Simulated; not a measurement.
# CH2F2Sn: results and run times by method

CH2F2Sn (SMILES F[CH2][Sn][F]) has 6 atoms, and is taken here as neutral and with spin multiplicity 1. A run at the CCSD(T)/def2-TZVP level (155 basis functions) needed 3.0 min, on 1 thread of an Intel Xeon at 2.5 GHz (Skylake/Cascade Lake). Every run below took under five minutes.

Neighbour distances: Sn–F 1.97 Å, Sn–C 2.25 Å, C–F 1.39 Å, C–H 1.11 Å. Single points, computed with an electronic-structure code. Settings: core potential. Each one ran with 1 thread of an Intel Xeon at 2.5 GHz (Skylake/Cascade Lake).

| Method | Basis | Energy (hartree) | Correlation energy (hartree) | HOMO–LUMO gap (eV) | Dipole (D) | Wall time | Notes |
| --- | --- | --- | --- | --- | --- | --- | --- |
| PBE0 | def2-TZVPD (191 functions) | −453.18637 | – | 3.93 | 1.53 | 19 s | also forces |
| CCSD(T) | def2-TZVP (155 functions) | −452.38097 | −1.00525 | – | – | 3.0 min | 7 frozen orbitals |

No cost ratio is given, since the runs differ in settings.

Another geometry was used too. Neighbour distances: Sn–F 2.05 Å, Sn–C 2.31 Å, C–F 1.40 Å, C–H 1.10 Å. Single point, computed with an electronic-structure code. Settings: def2-SVP (78 functions); no search from other starts; core potential. r²SCAN-D4 took 3.6 s on 1 thread of an Intel Xeon at 2.5 GHz (Skylake/Cascade Lake). Result: energy −453.07242 hartree.

The CCSD(T)/def2-TZVP run was launched with `dft run input.yaml --threads 1 --pin off --max-ram 2610MiB --events-out events.jsonl --progress --plain --runs-dir runs`.

Each time is the wall time of a single run on a shared host, where other jobs can slow it. The program was a development build of December 2026, and later builds may differ in speed. Unless noted, its times include a search for a lower state from other starts. The results hold for the settings shown, and need not be converged.
